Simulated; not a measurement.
# What HF and r²SCAN cost for AlBGeH4Cl2

AlBGeH4Cl2 (SMILES [BH]1[Cl+][AlH2-][Cl+][GeH-]1) has 9 atoms, and is taken here as neutral and with spin multiplicity 1. A run at the r²SCAN-D4/def2-SVP level (120 basis functions) took 2.0 s, on 2 threads of an Intel Xeon 6975P-C (Granite Rapids). Every run below took under ten seconds.

Neighbour distances include: Ge–Cl 2.49 Å, B–Ge 2.13 Å, Al–Cl 2.10 to 2.20 Å, B–Cl 1.73 Å. Single points, run with an electronic-structure code. Each run used 2 threads of an Intel Xeon 6975P-C (Granite Rapids).

| Method | Basis | Energy (hartree) | HOMO–LUMO gap (eV) | Wall time | Notes |
| --- | --- | --- | --- | --- | --- |
| r²SCAN-D4 | def2-SVP (120 functions) | −3266.37290 | 2.85 | 2.0 s | no search from other starts |
| HF | STO-3G (54 functions) | −3226.70045 | – | 0.34 s |  |

No ratio is drawn from the two times, since the runs differ in settings.

The r²SCAN-D4/def2-SVP run was launched with `dft run input.yaml --threads 2 --pin off --max-ram 4350MiB --events-out events.jsonl --progress --plain --runs-dir runs`.

Times are wall-clock times, each measured once on a host shared with other jobs, which makes it rough. The times of the program are those of a development build of December 2026. Unless noted, its times include a search for a lower state from other starts. The results hold for the settings shown, and need not be converged.
